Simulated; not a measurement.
# The cost of calculations on Nb2Te4

Nb2Te4 has 6 atoms, and is taken here as neutral and with spin multiplicity 5, which need not be its ground state. A run at the MP2/def2-TZVP level (280 basis functions) needed 2.5 min, on 4 threads of an AMD EPYC 7B13 (Zen 3), building on an earlier run.

Neighbour distances: Nb–Te 2.52 to 2.82 Å, Nb–Nb 2.80 Å. Single points, run with an electronic-structure code. Settings: def2-TZVP (280 functions); unrestricted; no search from other starts; core potential; started from an earlier run. Hardware for each run: 4 threads of an AMD EPYC 7B13 (Zen 3).

| Method | Energy (hartree) | Correlation energy (hartree) | Wall time | Notes |
| --- | --- | --- | --- | --- |
| PBE-D4 | −1186.32137 | – | 12 s |  |
| r²SCAN-D4 | −1186.76549 | – | 26 s |  |
| HF | −1180.96220 | – | 85 s |  |
| PBE0-D4 | −1186.30319 | – | 24 s |  |
| r²SCANh-D4 | −1186.67874 | – | 33 s |  |
| MP2 | −1183.50011 | −2.53791 | 2.5 min | 16 frozen orbitals |

No ratio to PBE-D4 is drawn for the higher levels, because of a start from an earlier run. ⟨S²⟩ of the unrestricted determinant reaches 7.34, against 6.00 for a pure spin state.

The MP2 run was launched with `dft run in.yaml --threads 4 --pin off --events-out ev --progress --plain --max-ram 4787MiB`.

Times are wall-clock times, each measured once on a shared host, where other jobs can slow it. The program was a development build of December 2026, and later builds may differ in speed. Results belong to these settings; their convergence is not shown here.
